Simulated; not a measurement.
# Timings for Na8: PBE, CCSD(T) and more

Na8 has 8 atoms, and is taken here as neutral and with spin multiplicity 1. A run at the CCSD(T)/def2-SVP level (120 basis functions) finished in 48 s, on 4 threads of an Arm Neoverse V1, building on an earlier run.

Neighbour distances: Na–Na 3.49 to 3.65 Å. Single points, computed with an electronic-structure code. Settings: no search from other starts; started from an earlier run. Each one ran with 4 threads of an Arm Neoverse V1.

| Method | Basis | Energy (hartree) | Correlation energy (hartree) | HOMO–LUMO gap (eV) | Wall time | Notes |
| --- | --- | --- | --- | --- | --- | --- |
| PBE | def2-TZVP (256 functions) | −1297.48637 | – | 1.34 | 7.0 s | also forces |
| B97M-V | def2-TZVP (256 functions) | −1298.08898 | – | 1.32 | 30 s |  |
| r²SCAN | def2-TZVP (256 functions) | −1298.14010 | – | 1.42 | 15 s |  |
| HF | def2-TZVP (256 functions) | −1294.85066 | – | 4.46 | 6.5 s |  |
| B3LYP | def2-TZVP (256 functions) | −1298.49744 | – | 2.01 | 11 s |  |
| PBE0 | def2-TZVP (256 functions) | −1297.59252 | – | 2.18 | 12 s |  |
| MP2 | def2-TZVP (256 functions) | −1296.29446 | −1.44371 | – | 10 s | 8 frozen orbitals |
| CCSD(T) | def2-SVP (120 functions) | −1294.53578 | −0.15560 | – | 48 s | 8 frozen orbitals |

No ratio to PBE/def2-TZVP is drawn for the higher levels, since the runs differ in settings.

The CCSD(T)/def2-SVP run was launched with `dft run in.yaml --threads 4 --pin off --events-out ev --progress --plain --max-ram 4787MiB`.

Times are wall-clock times, each measured once on a host shared with other jobs, which makes it rough. The program was a development build of December 2026, and later builds may differ in speed. Results belong to these settings; their convergence is not shown here.
